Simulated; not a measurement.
# How long does CCSD(T) take for C4H4F2OSe?

C4H4F2OSe (SMILES FC1=C[Se]COC1F) has 12 atoms, and is taken here as neutral and with spin multiplicity 1. A run at the CCSD(T)/def2-SVP level (150 basis functions) finished in 55 s, on 4 threads of an Arm Neoverse V1. Every run below took under a minute.

Neighbour distances include: C–Se 1.88 to 1.96 Å, C–F 1.34 to 1.38 Å, C–O 1.37 to 1.40 Å, C–C 1.33 to 1.50 Å. Single points, computed with an electronic-structure code. Each run used 4 threads of an Arm Neoverse V1.

| Method | Basis | Energy (hartree) | Correlation energy (hartree) | Wall time | Notes |
| --- | --- | --- | --- | --- | --- |
| MP2 | def2-TZVPP (321 functions) | −2829.14780 | −1.63588 | 12 s | 16 frozen orbitals |
| CCSD(T) | def2-SVP (150 functions) | −2828.07728 | −1.38024 | 55 s | 16 frozen orbitals |

No ratio is drawn from the two times, since the runs differ in settings.

Another geometry was used too. Neighbour distances include: C–Se 1.88 to 1.98 Å, C–F 1.35 to 1.39 Å, C–O 1.38 to 1.39 Å, C–C 1.33 to 1.50 Å. Single point, run with an electronic-structure code. Settings: def2-SVP (150 functions); no search from other starts. r²SCAN-D4 took 2.2 s on 4 threads of an Arm Neoverse V1. Result: energy −2830.41864 hartree.

The CCSD(T)/def2-SVP run was launched with `dft run input.yaml --threads 4 --pin off --max-ram 7830MiB --events-out events.jsonl --progress --plain --runs-dir runs`.

Times are wall-clock times, each measured once on a shared host, where other jobs can slow it. The times of the program are those of a development build of December 2026. Unless noted, its times include a search for a lower state from other starts. The results hold for the settings shown, and need not be converged.
